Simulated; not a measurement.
# HfH3: results and run times by method

The system is a crystal of composition HfH3. A run at the r²SCAN level (8 atoms, 8×8×8 k mesh) took 7.5 s, on 1 thread of an Intel Xeon Platinum 8375C (Ice Lake). Every run below took under ten seconds.

Cell: 8 atoms, space group Pm-3n, edges of 3.815 Å, angles of 90°, 6.94 Å³ per atom. Single points with forces and stress, run with an electronic-structure code. Settings: no spin polarisation. Each one ran with 1 thread of an Intel Xeon Platinum 8375C (Ice Lake).

| Method | Basis | k mesh | Gap (eV) | Pressure (GPa) | Wall time |
| --- | --- | --- | --- | --- | --- |
| PBE | PAW, 420 eV | 6×6×6 | none | 0.4 | 2.5 s |
| r²SCAN | PAW, 500 eV | 8×8×8 | none | −2.3 | 7.5 s |

No cost ratio is given, since the runs differ in settings.

The r²SCAN run was launched with `dft run input.yaml --threads 1 --pin off --max-ram 2560MiB --backend cpu --events-out ev --progress --plain --runs-dir out`.

Each time is the wall time of a single run on a shared host, where other jobs can slow it. The program was a development build of December 2026, and later builds may differ in speed. The results hold for the settings shown, and need not be converged.
